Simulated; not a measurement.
# How long does r²SCAN take for Li2HgI4?

The system is a crystal of composition Li2HgI4. A run at the r²SCAN level (7 atoms, 6×6×6 k mesh) took 35 s, on 1 thread of an AMD EPYC 9R45 (Zen 5).

Cell: 7 atoms, space group I-42m, edges of 7.852 Å, angles of 130.6°, 130.6° and 72.5°, 39.01 Å³ per atom. Single points, computed with an electronic-structure code. Settings: a 6×6×6 k mesh; no spin polarisation. Each run used 1 thread of an AMD EPYC 9R45 (Zen 5).
- PBE (plane waves to 420 eV with PAW; started from an earlier run; also bands on a path): 38 s; gap 2.19 eV
- r²SCAN (plane waves to 500 eV with PAW; also forces and stress): 35 s; gap 2.54 eV, pressure −0.5 GPa, largest force 0.096 eV/Å

No ratio is drawn from the two times, since the runs differ in settings.

The r²SCAN run was launched with `dft run input.yaml --threads 1 --pin off --max-ram 2560MiB --backend cpu --events-out ev --progress --plain --runs-dir out`.

Times are wall-clock times, each measured once on a shared host, where other jobs can slow it. The times of the program are those of a development build of December 2026. Gaps are read on the k mesh, which can miss the band edges. The results hold for the settings shown, and need not be converged.
